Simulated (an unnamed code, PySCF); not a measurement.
# How long does PBE0 take for C4H7BF2O2?

C4H7BF2O2 (SMILES CC1(B(F)F)COCO1) has 16 atoms, and is taken here as neutral and with spin multiplicity 1. An NMR calculation at the PBE0/pcSseg-1 level (188 basis functions) finished in 56 s in PySCF, on 1 thread of an Arm Neoverse N1.

Neighbour distances include: C–O 1.40 to 1.44 Å, B–F 1.31 to 1.32 Å, C–C 1.54 to 1.57 Å, B–C 1.60 Å. Single points, run with the unnamed code. Each one ran with 4 threads of an AMD EPYC 9R45 (Zen 5).

| Method | Basis | Energy (hartree) | Notes |
| --- | --- | --- | --- |
| r²SCAN-D4 | def2-SVP (161 functions) | −531.05755 | no search from other starts |
| HF | STO-3G (52 functions) | −521.99026 |  |

Another geometry was used too. Neighbour distances include: C–O 1.39 to 1.44 Å, B–F 1.31 to 1.32 Å, C–C 1.54 to 1.56 Å, B–C 1.60 Å. NMR calculation with field gradients, computed with PySCF 2.14.0 (with in-house routines). Settings: pcSseg-1 (188 functions); density fitting. PBE0 took 56 s on 1 thread of an Arm Neoverse N1. Result: mean C shielding 117.8 ppm, mean H shielding 28.55 ppm, HOMO–LUMO gap 7.45 eV.

The r²SCAN-D4/def2-SVP run was launched with `dft run input.yaml --threads 4 --pin off --max-ram 7830MiB --events-out events.jsonl --progress --plain --runs-dir runs`.

Each time is the wall time of a single run on a host shared with other jobs, which makes it rough. The unnamed code was a development build of December 2026. The results hold for the settings shown, and need not be converged.
